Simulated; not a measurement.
What PBE and RPA@PBE cost for InSi19H28

InSi19H28 has 48 atoms, and is taken here with a charge of −1 and with spin multiplicity 1. A run at the RPA@PBE/def2-SVP level (508 basis functions) finished in 8.5 s, on one NVIDIA H100 GPU and 2 threads of an AMD EPYC 7R13 (Zen 3), building on an earlier run. Every run below took under ten seconds.

Neighbour distances: In–Si 2.59 to 2.62 Å, Si–Si 2.34 to 2.36 Å, Si–H 1.50 to 1.51 Å. Single points, computed with an electronic-structure code. Settings: no search from other starts; core potential. Hardware for each run: one NVIDIA H100 GPU and 2 threads of an AMD EPYC 7R13 (Zen 3).

Method        Basis                       Energy (hartree)  Correlation energy (hartree)  HOMO–LUMO gap (eV)  Wall time  Notes
PBE           def2-mTZVP (538 functions)  −5704.83652       –                             –                   3.4 s      density fitting
revPBE-D4     def2-SVP (508 functions)    −5705.06024       –                             3.69                3.4 s      density fitting; started from an earlier run
r²SCAN-D4     def2-SVP (508 functions)    −5705.58333       –                             3.97                4.9 s      density fitting; started from an earlier run
BHLYP-D4      def2-SVP (508 functions)    −5705.96578       –                             6.91                4.0 s      density fitting; started from an earlier run
CAM-B3LYP-D4  def2-SVP (508 functions)    −5706.00909       –                             7.37                5.0 s      density fitting; started from an earlier run
PBE0-D4       def2-SVP (508 functions)    −5703.76022       –                             5.21                6.0 s      density fitting; started from an earlier run; also forces
MP2           def2-SVP (508 functions)    −5695.68799       −1.97419                      –                   5.5 s      99 frozen orbitals; started from an earlier run
RPA@PBE       def2-SVP (508 functions)    −5697.19307       −3.71559                      –                   8.5 s      99 frozen orbitals; started from an earlier run

No ratio to PBE/def2-mTZVP is drawn for the higher levels, since the runs differ in settings.

The RPA@PBE/def2-SVP run was launched with:
    dft run in.yaml --threads 2 --pin off --events-out ev --progress --plain --max-ram 22528MiB --backend cuda --devices 0, --max-vram 18GiB

Times are wall-clock times, each measured once on a shared host, where other jobs can slow it. Other jobs may have used the GPU too. The times of the program are those of a development build of December 2026. Results belong to these settings; their convergence is not shown here.
